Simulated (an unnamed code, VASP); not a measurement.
# LiMg12O12 at 3 levels of theory: results, times and hardware

The system is a supercell of composition LiMg12O12 with a charge of +1 per cell. A run at the HSE06 level (25 atoms, 1×1×1 shifted k mesh) finished in 3.2 min in VASP, with 1 MPI rank on an AMD EPYC 9R45 (Zen 5).

Cell: 25 atoms, edges of 5.960, 5.960 and 8.940 Å, angles of 60°, 8.98 Å³ per atom. Single points with forces and stress, computed with VASP 6.6.1. Settings: a 1×1×1 shifted k mesh; no spin polarisation; symmetry off. Each one ran with 1 MPI rank on an AMD EPYC 9R45 (Zen 5).
- PBEsol (plane waves to 650 eV with PAW (Li_sv, Mg, O)): 47 s; largest force 0.046 eV/Å
- r²SCAN (plane waves to 720 eV with PAW (Li_sv, Mg, O)): 5.2 min; largest force 0.105 eV/Å
- HSE06 (plane waves to 650 eV with PAW (Li_sv, Mg, O); PRECFOCK = Fast): 3.2 min; largest force 0.059 eV/Å

No ratio to PBEsol is drawn for r²SCAN or HSE06, because of different settings or possibly different loads on the hosts. The times of r²SCAN and HSE06 include a first step with PBE, which took 47 s and 34 s.

The cell is the same as above. Single points with forces, populations and analysis of states, computed with the unnamed code. Settings: a 1×1×1 shifted k mesh; no spin polarisation; symmetry off.
- r²SCAN (plane waves to 500 eV with PAW): gap 6.59 eV, largest force 0.069 eV/Å
- HSE06 (plane waves to 420 eV with PAW): gap 7.58 eV, largest force 0.079 eV/Å

Each step of the HSE06 (VASP) run was launched with `mpirun -np 1 vasp_std > vasp.out`.

Times are wall-clock times, each measured once on a host shared with other jobs, which makes it rough. The unnamed code was a development build of December 2026. Gaps lie between the cell's highest filled and lowest empty level on the k mesh. The 1×1×1 mesh is coarse, and a denser one would cost more. Results belong to these settings; their convergence is not shown here.
